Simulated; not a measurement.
# C4H4BrNO at 4 levels of theory: results, times and hardware

C4H4BrNO (SMILES N#CCCC(=O)Br) has 11 atoms, and is taken here as neutral and with spin multiplicity 1. A run at the CCSD(T)/def2-SVP level (136 basis functions) needed 24 s, on 4 threads of an Arm Neoverse V2. Every run below took under a minute.

Neighbour distances include: C–Br 1.98 Å, C–O 1.18 Å, C–N 1.16 Å, C–C 1.46 to 1.54 Å. Single points, computed with an electronic-structure code. Each run used 4 threads of an Arm Neoverse V2.
- PBE0 (def2-SVPD, 196 functions; also forces): 4.8 s; energy −2857.82525 hartree, HOMO–LUMO gap 6.97 eV, dipole 1.37 D
- MP2 (def2-TZVPP, 290 functions; 15 frozen orbitals): 6.3 s; energy −2856.96744 hartree, correlation energy −1.33254 hartree
- CCSD(T) (def2-SVP, 136 functions; 15 frozen orbitals): 24 s; energy −2856.15598 hartree, correlation energy −1.16670 hartree

No ratio to PBE0/def2-SVPD is drawn for MP2/def2-TZVPP or CCSD(T)/def2-SVP, since the runs differ in settings.

Another geometry was used too. Neighbour distances include: C–Br 1.97 Å, C–O 1.18 Å, C–N 1.14 Å, C–C 1.44 to 1.53 Å. Single point, computed with an electronic-structure code. Settings: def2-SVP (136 functions); no search from other starts. r²SCAN-D4 took 1.6 s on 4 threads of an Arm Neoverse V2. Result: energy −2858.26322 hartree.

The CCSD(T)/def2-SVP run was launched with `dft run input.yaml --threads 4 --pin off --max-ram 7830MiB --events-out events.jsonl --progress --plain --runs-dir runs`.

Times are wall-clock times, each measured once on a host shared with other jobs, which makes it rough. The times of the program are those of a development build of December 2026. Unless noted, its times include a search for a lower state from other starts. Results belong to these settings; their convergence is not shown here.
